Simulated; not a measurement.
# The cost of calculations on Ga16As15

The system is a supercell of composition Ga16As15 with a charge of +2 per cell. A run at the HSE06 level (31 atoms, 1×1×1 shifted k mesh) finished in 60 s, on one NVIDIA H100 GPU and 2 threads of an AMD EPYC 7R13 (Zen 3), building on an earlier run. Every run below took under five minutes.

Cell: 31 atoms, edges of 9.812 Å, angles of 109.5°, 23.46 Å³ per atom. Single points with forces, computed with an electronic-structure code. Settings: a 1×1×1 shifted k mesh; spin-polarised; total moment held. Each one ran with one NVIDIA H100 GPU and 2 threads of an AMD EPYC 7R13 (Zen 3).
- PBE (plane waves to 550 eV with PAW (an earlier set)): 3.6 s; gap 0.08 eV, largest force 0.024 eV/Å, net moment 1.00 μB
- r²SCAN (plane waves to 500 eV with PAW (an earlier set)): 3.7 s; gap 0.13 eV, largest force 0.242 eV/Å, net moment 1.00 μB
- HSE06 (plane waves to 420 eV with PAW (an earlier set); started from an earlier run; also populations, field gradients and analysis of states): 60 s; largest force 0.225 eV/Å

No ratio to PBE is drawn for r²SCAN or HSE06, since the runs differ in settings. At one k point in this cell, the results of HSE06 may be off.

Each time is the wall time of a single run on a host shared with other jobs, which makes it rough. Other jobs may have used the GPU too. The times of the program are those of a development build of December 2026. With spin, its times can include a search for a lower state. Gaps lie between the cell's highest filled and lowest empty level on the k mesh. The 1×1×1 mesh is coarse, and a denser one would cost more. The results hold for the settings shown, and need not be converged.
